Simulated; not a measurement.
# CH3GeNS at 11 levels of theory: results, times and hardware

CH3GeNS (SMILES N#C[S][GeH3]) has 7 atoms, and is taken here as neutral and with spin multiplicity 1. A run at the CCSD(T)/def2-TZVPP level (194 basis functions) took 72 s, on 2 threads of an AMD EPYC 7B13 (Zen 3). Every run below took under five minutes.

Neighbour distances: Ge–S 2.26 Å, C–S 1.68 Å, C–N 1.16 Å, Ge–H 1.53 Å. Single points, run with an electronic-structure code. Each run used 2 threads of an AMD EPYC 7B13 (Zen 3).

| Method | Basis | Energy (hartree) | Correlation energy (hartree) | HOMO–LUMO gap (eV) | Dipole (D) | Wall time | Notes |
| --- | --- | --- | --- | --- | --- | --- | --- |
| LDA | def2-TZVPP (194 functions) | −2564.55263 | – | 4.52 | – | 1.2 s |  |
| BLYP-D4 | def2-TZVPP (194 functions) | −2569.93872 | – | 4.58 | – | 1.9 s |  |
| B97M-V | def2-TZVPP (194 functions) | −2569.40067 | – | 5.24 | – | 7.0 s |  |
| r²SCAN-D4 | def2-TZVPP (194 functions) | −2569.80706 | – | 5.15 | 4.36 | 4.4 s | also forces |
| HSE06-D4 | def2-TZVPP (194 functions) | −2569.37390 | – | 5.98 | – | 3.4 s |  |
| PBE0-D4 | def2-TZVPP (194 functions) | −2569.38586 | – | 6.75 | – | 3.0 s |  |
| ωB97X-V | def2-TZVPP (194 functions) | −2569.61311 | – | 11.14 | – | 7.0 s |  |
| B2PLYP | def2-TZVPP (194 functions) | −2569.32882 | – | – | – | 5.5 s | 16 frozen orbitals |
| MP2 | def2-QZVPP (363 functions) | −2568.13534 | −1.07123 | – | – | 19 s | 16 frozen orbitals |
| RPA@PBE | def2-TZVPP (194 functions) | −2568.17101 | −1.22793 | – | – | 4.1 s | 16 frozen orbitals |
| CCSD(T) | def2-TZVPP (194 functions) | −2567.83785 | −0.83072 | – | – | 72 s | 16 frozen orbitals |

On like hardware and at like settings, B2PLYP/def2-TZVPP took about 4.6 times as long as LDA/def2-TZVPP, RPA@PBE/def2-TZVPP about 3.4 times and CCSD(T)/def2-TZVPP about 60 times. No ratio to LDA/def2-TZVPP is drawn for r²SCAN-D4/def2-TZVPP or MP2/def2-QZVPP, since the runs differ in settings.

The CCSD(T)/def2-TZVPP run was launched with `dft run in.yaml --threads 2 --pin off --events-out ev --progress --plain --max-ram 4352MiB`.

Each time is the wall time of a single run on a shared host, where other jobs can slow it. The times of the program are those of a development build of December 2026. Unless noted, its times include a search for a lower state from other starts. Results belong to these settings; their convergence is not shown here.
